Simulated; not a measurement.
# GdIr at 2 levels of theory: results, times and hardware

The system is a crystal of composition GdIr. A run at the r²SCAN level (2 atoms, 10×10×10 k mesh) finished in 20 s, on 2 threads of an Arm Neoverse V2. Every run below took under a minute.

Cell: 2 atoms, space group Pm-3m, edges of 3.463 Å, angles of 90°, 20.77 Å³ per atom. Single points with forces, stress and populations, run with an electronic-structure code. Settings: a 10×10×10 k mesh; spin-polarised. Each one ran with 2 threads of an Arm Neoverse V2.
- PBE (plane waves to 420 eV with PAW): 6.0 s; no gap, pressure 0.0 GPa, net moment 6.79 μB
- r²SCAN (plane waves to 500 eV with PAW; also fields on a grid): 20 s; no gap, pressure −1.1 GPa, net moment 6.80 μB

No ratio is drawn from the two times, since the runs differ in settings.

The r²SCAN run was launched with `dft run input.yaml --threads 2 --pin off --max-ram 2662MiB --backend cpu --events-out ev --progress --plain --runs-dir out`.

Each time is the wall time of a single run on a shared host, where other jobs can slow it. The program was a development build of December 2026, and later builds may differ in speed. With spin, its times can include a search for a lower state. Results belong to these settings; their convergence is not shown here.
